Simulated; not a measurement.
# BSiHClF2 at 2 levels of theory: results, times and hardware

BSiHClF2 has 6 atoms, and is taken here with a charge of −1 and with spin multiplicity 1. A run at the r²SCAN-D4/def2-SVPD level (125 basis functions) finished in 4.8 s, on 2 threads of an Intel Xeon 6975P-C (Granite Rapids).

Neighbour distances include: Si–Cl 2.53 Å, B–Cl 2.04 Å, B–Si 1.99 Å, B–F 1.37 Å. No bond of normal length joins BSiHClF and F, which come within 8.93 Å. Single points, run with an electronic-structure code. Hardware for each run: 2 threads of an Intel Xeon 6975P-C (Granite Rapids).

| Method | Basis | Energy (hartree) | Wall time | Notes |
| --- | --- | --- | --- | --- |
| r²SCAN-D4 | def2-SVPD (125 functions) | −974.31228 | 4.8 s | no search from other starts |
| HF | STO-3G (34 functions) | −960.84676 | 0.16 s |  |

No cost ratio is given, since the runs differ in settings.

The r²SCAN-D4/def2-SVPD run was launched with `dft run input.yaml --threads 2 --pin off --max-ram 4350MiB --events-out events.jsonl --progress --plain --runs-dir runs`.

Times are wall-clock times, each measured once on a shared host, where other jobs can slow it. The program was a development build of December 2026, and later builds may differ in speed. Unless noted, its times include a search for a lower state from other starts. The results hold for the settings shown, and need not be converged.
